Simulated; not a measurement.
# How long does r²SCAN take for CH2ClSiSn?

CH2ClSiSn (SMILES [Cl][Sn-]1[C][SiH-]1.[H+]) has 6 atoms, and is taken here with a charge of −1 and with spin multiplicity 1. A run at the r²SCAN-D4/def2-SVPD level (119 basis functions) finished in 2.4 s, on 2 threads of an Arm Neoverse V2. Every run below took under ten seconds.

Neighbour distances include: Sn–Cl 2.53 Å, Sn–Si 2.85 Å, Sn–C 2.42 Å, Si–C 1.72 Å. No bond of normal length joins CHClSiSn and H, which come within 2.25 Å. Single points, computed with an electronic-structure code. Each run used 2 threads of an Arm Neoverse V2.

| Method | Basis | Energy (hartree) | Wall time | Notes |
| --- | --- | --- | --- | --- |
| r²SCAN-D4 | def2-SVPD (119 functions) | −1002.98826 | 2.4 s | no search from other starts; core potential |
| HF | STO-3G (52 functions) | −6741.69230 | 0.42 s |  |

No ratio is drawn from the two times, since the runs differ in settings.

The r²SCAN-D4/def2-SVPD run was launched with `dft run input.yaml --threads 2 --pin off --max-ram 4350MiB --events-out events.jsonl --progress --plain --runs-dir runs`.

Times are wall-clock times, each measured once on a shared host, where other jobs can slow it. The program was a development build of December 2026, and later builds may differ in speed. Unless noted, its times include a search for a lower state from other starts. Results belong to these settings; their convergence is not shown here.
